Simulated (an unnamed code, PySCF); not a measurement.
GaSiH4OCl3 at 13 levels of theory: results, times and hardware

GaSiH4OCl3 (SMILES [SiH3][OH+][Ga-]([Cl])([Cl])[Cl]) has 10 atoms, and is taken here as neutral and with spin multiplicity 1. A run at the CCSD(T)/def2-SVP level (138 basis functions) took 19 s in the unnamed code, on 4 threads of an Arm Neoverse V2.

Neighbour distances include: Ga–Cl 2.14 to 2.15 Å, Ga–O 2.05 Å, Si–O 1.70 Å, Si–H 1.47 to 1.48 Å. Single points, run with the unnamed code. Hardware for each run: 4 threads of an Arm Neoverse V2.

Method        Basis                       Energy (hartree)  Correlation energy (hartree)  HOMO–LUMO gap (eV)  Dipole (D)  Wall time  Notes
BLYP-D4       def2-TZVPP (303 functions)  −3672.94853       –                             5.03                –           3.7 s
revPBE-D4     def2-TZVPP (303 functions)  −3672.42620       –                             5.18                –           4.0 s
B97M-V        def2-TZVPP (303 functions)  −3672.07078       –                             5.74                –           19 s
r²SCAN-D4     def2-TZVPP (303 functions)  −3672.73542       –                             5.86                5.12        10 s       also forces
CAM-B3LYP-D4  def2-TZVPP (303 functions)  −3673.04958       –                             9.75                –           9.5 s
HSE06-D4      def2-TZVPP (303 functions)  −3671.95738       –                             6.64                –           9.5 s
PBE0-D4       def2-TZVPP (303 functions)  −3671.99159       –                             7.42                –           9.0 s
PBE-QIDH      def2-TZVPP (303 functions)  −3671.31126       –                             –                   –           12 s       30 frozen orbitals
MP2           def2-TZVPP (303 functions)  −3669.36587       −1.15614                      –                   –           8.5 s      30 frozen orbitals
RPA@PBE       def2-TZVPP (303 functions)  −3669.99122       −1.87833                      –                   –           11 s       30 frozen orbitals
CCSD(T)       def2-SVP (138 functions)    −3668.25598       −0.96644                      –                   –           19 s       30 frozen orbitals

With matching settings and hardware, PBE-QIDH/def2-TZVPP took about 3.2 times as long as BLYP-D4/def2-TZVPP, MP2/def2-TZVPP about 2.3 times and RPA@PBE/def2-TZVPP about 2.8 times. No ratio to BLYP-D4/def2-TZVPP is drawn for r²SCAN-D4/def2-TZVPP or CCSD(T)/def2-SVP, since the runs differ in settings.

Neighbour distances include: Ga–Cl 2.14 to 2.15 Å, Ga–O 2.05 Å, Si–O 1.70 Å, Si–H 1.47 to 1.48 Å. Single points, computed with PySCF 2.14.0. Settings: density fitting. Each run used 2 threads of an Intel Xeon Platinum 8259CL (Cascade Lake).

Method     Basis                       Energy (hartree)  Correlation energy (hartree)  HOMO–LUMO gap (eV)  Dipole (D)  Notes
PBE-D4     def2-TZVPP (303 functions)  −3671.80487       –                             5.11                4.97
r²SCAN-D4  def2-TZVPP (303 functions)  −3672.73564       –                             5.86                5.12
PBE0-D4    def2-TZVPP (303 functions)  −3671.99166       –                             7.42                5.16
B2PLYP     def2-TZVPP (303 functions)  −3671.97229       –                             –                   –           30 frozen orbitals
MP2        def2-TZVPP (303 functions)  −3669.36553       −1.15600                      –                   –           30 frozen orbitals
CCSD(T)    def2-SVP (138 functions)    −3668.25729       −0.96796                      –                   –           30 frozen orbitals

The CCSD(T)/def2-SVP (unnamed code) run was launched with:
    dft run in.yaml --threads 4 --pin off --events-out ev --progress --plain --max-ram 11315MiB

Each time is the wall time of a single run on a host shared with other jobs, which makes it rough. The times of the unnamed code are those of a development build of December 2026. Unless noted, its times include a search for a lower state from other starts. The results hold for the settings shown, and need not be converged.
